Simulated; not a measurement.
# Al2BH4 at 6 levels of theory: results, times and hardware

Al2BH4 has 7 atoms, and is taken here as neutral and with spin multiplicity 2. A run at the CCSD(T)/def2-TZVPP level (171 basis functions) needed 55 s, on 2 threads of an Arm Neoverse V2.

Neighbour distances: Al–Al 2.54 Å, Al–B 2.04 Å, Al–H 1.59 Å, B–H 1.20 Å. Single points, run with an electronic-structure code. Settings: def2-TZVPP (171 functions); unrestricted. Each run used 2 threads of an Arm Neoverse V2.

| Method | Energy (hartree) | Correlation energy (hartree) | Wall time | Notes |
| --- | --- | --- | --- | --- |
| PBE-D4 | −511.71760 | – | 3.3 s |  |
| r²SCAN-D4 | −511.96136 | – | 7.5 s |  |
| B3LYP-D4 | −512.10030 | – | 3.9 s |  |
| PBE0-D4 | −511.77071 | – | 4.3 s |  |
| ωB97M-V | −511.96736 | – | 16 s |  |
| CCSD(T) | −511.08185 | −0.29757 | 55 s | 11 frozen orbitals |

No ratio to PBE-D4 is drawn for the higher levels, because of different settings or searches for a lower state.

The CCSD(T) run was launched with `dft run in.yaml --threads 2 --pin off --events-out ev --progress --plain --max-ram 4352MiB`.

Each time is the wall time of a single run on a host shared with other jobs, which makes it rough. The program was a development build of December 2026, and later builds may differ in speed. Unless noted, its times include a search for a lower state from other starts. The results hold for the settings shown, and need not be converged.
